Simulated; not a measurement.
# KF2: results and run times by method

KF2 has 3 atoms, and is taken here with a charge of +1 and with spin multiplicity 1. A run at the PBE0-D4/def2-TZVP level (95 basis functions) finished in 2.1 s, on 4 threads of an Arm Neoverse V1.

Neighbour distances: K–F 2.29 Å. Single points, computed with an electronic-structure code. Settings: def2-TZVP (95 functions). Hardware for each run: 4 threads of an Arm Neoverse V1.
- PBE-D4 (no search from other starts; started from an earlier run): 0.91 s; energy −798.79251 hartree
- r²SCAN-D4 (no search from other starts; started from an earlier run): 1.8 s; energy −799.05719 hartree
- PBE0-D4: 2.1 s; energy −798.77714 hartree, HOMO–LUMO gap 1.44 eV

No ratio to PBE-D4 is drawn for r²SCAN-D4 or PBE0-D4, because of different settings or a start from an earlier run.

The PBE0-D4 run was launched with `dft run in.yaml --threads 4 --pin off --events-out ev --progress --plain --max-ram 3916MiB`.

Each time is the wall time of a single run on a host shared with other jobs, which makes it rough. The program was a development build of December 2026, and later builds may differ in speed. Unless noted, its times include a search for a lower state from other starts. The results hold for the settings shown, and need not be converged.
